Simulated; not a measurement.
# Si2NH4 at 6 levels of theory: results, times and hardware

Si2NH4 has 7 atoms, and is taken here as neutral and with spin multiplicity 2. A run at the CCSD(T)/def2-TZVPP level (171 basis functions) needed 97 s, on 2 threads of an Arm Neoverse V1.

Neighbour distances: Si–Si 2.23 Å, Si–N 1.69 Å, Si–H 1.49 to 1.66 Å, N–H 1.01 Å. Single points, run with an electronic-structure code. Settings: def2-TZVPP (171 functions); unrestricted. Each run used 2 threads of an Arm Neoverse V1.
- PBE-D4: 3.8 s; energy −635.77110 hartree
- r²SCAN-D4: 10 s; energy −636.04690 hartree
- B3LYP-D4: 6.5 s; energy −636.18101 hartree
- PBE0-D4: 6.0 s; energy −635.82592 hartree
- ωB97M-V: 17 s; energy −636.05792 hartree
- CCSD(T) (11 frozen orbitals): 97 s; energy −635.12230 hartree, correlation energy −0.49008 hartree

No ratio to PBE-D4 is drawn for the higher levels, because of different settings or searches for a lower state.

The CCSD(T) run was launched with `dft run in.yaml --threads 2 --pin off --events-out ev --progress --plain --max-ram 4352MiB`.

Each time is the wall time of a single run on a shared host, where other jobs can slow it. The times of the program are those of a development build of December 2026. Unless noted, its times include a search for a lower state from other starts. The results hold for the settings shown, and need not be converged.
